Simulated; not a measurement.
# What PBE and CCSD(T) cost for CH4Al2S

CH4Al2S has 8 atoms, and is taken here as neutral and with spin multiplicity 1. A run at the CCSD(T)/def2-TZVPP level (213 basis functions) finished in 55 s, on 2 threads of an Arm Neoverse V1. Every run below took under a minute.

Neighbour distances include: Al–S 2.20 Å, Al–Al 2.68 Å, Al–C 1.96 Å, Al–H 1.58 Å. Single points, computed with an electronic-structure code. Settings: def2-TZVPP (213 functions). Each one ran with 2 threads of an Arm Neoverse V1.
- PBE-D4: 3.0 s; energy −923.18819 hartree
- r²SCAN-D4: 6.5 s; energy −923.58384 hartree
- B3LYP-D4: 4.4 s; energy −923.76102 hartree
- PBE0-D4: 4.6 s; energy −923.27503 hartree, HOMO–LUMO gap 6.21 eV
- ωB97M-V: 14 s; energy −923.60987 hartree
- CCSD(T) (16 frozen orbitals): 55 s; energy −922.24838 hartree, correlation energy −0.56019 hartree

On like hardware and at like settings, r²SCAN-D4 took about 2.2 times as long as PBE-D4, ωB97M-V about 4.6 times and CCSD(T) about 19 times.

The CCSD(T) run was launched with `dft run in.yaml --threads 2 --pin off --events-out ev --progress --plain --max-ram 4352MiB`.

Each time is the wall time of a single run on a shared host, where other jobs can slow it. The times of the program are those of a development build of December 2026. Unless noted, its times include a search for a lower state from other starts. Results belong to these settings; their convergence is not shown here.
